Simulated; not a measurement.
# C15H9O: results and run times by method

C15H9O (SMILES c1cc2ccc3c[o+]cc4ccc(c1)c2c34) has 25 atoms, and is taken here with a charge of +1 and with spin multiplicity 1. A run at the MP2/def2-SVP level (269 basis functions) took 10 s, on 4 threads of an Intel Xeon 6975P-C (Granite Rapids), building on an earlier run. Every run below took under a minute.

Neighbour distances: C–O 1.33 Å, C–C 1.38 to 1.44 Å, C–H 1.10 Å. Single points, computed with an electronic-structure code. Settings: no search from other starts; started from an earlier run. Hardware for each run: 4 threads of an Intel Xeon 6975P-C (Granite Rapids).

| Method | Basis | Energy (hartree) | Correlation energy (hartree) | HOMO–LUMO gap (eV) | Wall time | Notes |
| --- | --- | --- | --- | --- | --- | --- |
| PBE-D4 | def2-TZVP (550 functions) | −651.47894 | – | 2.12 | 8.5 s |  |
| r²SCAN-D4 | def2-TZVP (550 functions) | −651.89831 | – | 2.27 | 16 s | also forces |
| PBE0-D4 | def2-TZVP (550 functions) | −651.51070 | – | 3.49 | 32 s | also forces |
| MP2 | def2-SVP (269 functions) | −649.53020 | −2.09519 | – | 10 s | 16 frozen orbitals |

No ratio to PBE-D4/def2-TZVP is drawn for r²SCAN-D4/def2-TZVP, PBE0-D4/def2-TZVP or MP2/def2-SVP, since the runs differ in settings.

The MP2/def2-SVP run was launched with `dft run in.yaml --threads 4 --pin off --events-out ev --progress --plain --max-ram 6963MiB`.

Times are wall-clock times, each measured once on a shared host, where other jobs can slow it. The program was a development build of December 2026, and later builds may differ in speed. Results belong to these settings; their convergence is not shown here.
